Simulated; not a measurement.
# The cost of calculations on In7GaN8

The system is a periodic cell of composition In7GaN8. A run at the HSE06 level (96 atoms, 1×1×1 k mesh) took 65 s, on one NVIDIA GB300 GPU and 8 threads of an Arm Neoverse V2.

Cell: 96 atoms, space group P1, edges of 10.404, 12.143 and 11.313 Å, angles of 90°, 14.89 Å³ per atom. Single point with forces, populations and analysis of states, run with an electronic-structure code. Settings: plane waves to 420 eV with PAW; a 1×1×1 k mesh; no spin polarisation. HSE06 took 65 s on one NVIDIA GB300 GPU and 8 threads of an Arm Neoverse V2. Result: gap 0.95 eV, largest force 0.167 eV/Å.

Starting cell: 96 atoms, space group P1, edges of 10.483, 12.105 and 11.301 Å, angles of 90°, 14.94 Å³ per atom. Relaxation of the atoms and part of the cell, run with an electronic-structure code. Further output: populations. Settings: plane waves to 420 eV with PAW; a 1×1×1 shifted k mesh; no spin polarisation. PBEsol took 9.1 s on one NVIDIA GB300 GPU and 8 threads of an Arm Neoverse V2. Result: relaxed volume 14.89 Å³/atom, gap 2.68 eV.

The HSE06 run was launched with `dft run in.yaml --threads 8 --pin off --max-ram 118750MiB --runs-dir r --events-out ev --progress --plain --backend cuda --devices 0,`.

Each time is the wall time of a single run on a shared host, where other jobs can slow it. Other jobs may have used the GPU too. The program was a development build of December 2026, and later builds may differ in speed. Gaps are read on the k mesh, which can miss the band edges. Results belong to these settings; their convergence is not shown here.
